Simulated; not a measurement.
# B48SiN47 at 2 levels of theory: results, times and hardware

The system is a supercell of composition B48SiN47 with a charge of +1 per cell. A run at the HSE06 level (96 atoms, 1×1×1 shifted k mesh) took 11 s, on one NVIDIA GB200 GPU and 8 threads of an Arm Neoverse V2. Every run below took under a minute.

Cell: 96 atoms, edges of 7.623, 8.802 and 8.407 Å, angles of 90°, 5.88 Å³ per atom. Single point with forces, populations and analysis of states, run with an electronic-structure code. Settings: plane waves to 420 eV with PAW; a 1×1×1 shifted k mesh; no spin polarisation; symmetry off. HSE06 took 11 s on one NVIDIA GB200 GPU and 8 threads of an Arm Neoverse V2. Result: gap 1.45 eV, largest force 0.723 eV/Å.

The forces show that the atoms are well away from equilibrium.

Starting cell: 96 atoms, edges of 7.623, 8.802 and 8.407 Å, angles of 90°, 5.88 Å³ per atom. Its atoms' positions may differ from those above. Relaxation of the atoms, run with an electronic-structure code. Further output: populations. Settings: plane waves to 420 eV with PAW; a 1×1×1 shifted k mesh; no spin polarisation; symmetry off. PBEsol took 12 s on one NVIDIA GB200 GPU and 8 threads of an Arm Neoverse V2. Result: gap 0.58 eV.

The HSE06 run was launched with `dft run in.yaml --threads 8 --pin off --max-ram 118750MiB --runs-dir r --events-out ev --progress --plain --backend cuda --devices 0, --max-vram 170GiB`.

Each time is the wall time of a single run on a host shared with other jobs, which makes it rough. Other jobs may have used the GPU too. The program was a development build of December 2026, and later builds may differ in speed. Gaps lie between the cell's highest filled and lowest empty level on the k mesh. The 1×1×1 mesh is coarse, and a denser one would cost more. Results belong to these settings; their convergence is not shown here.
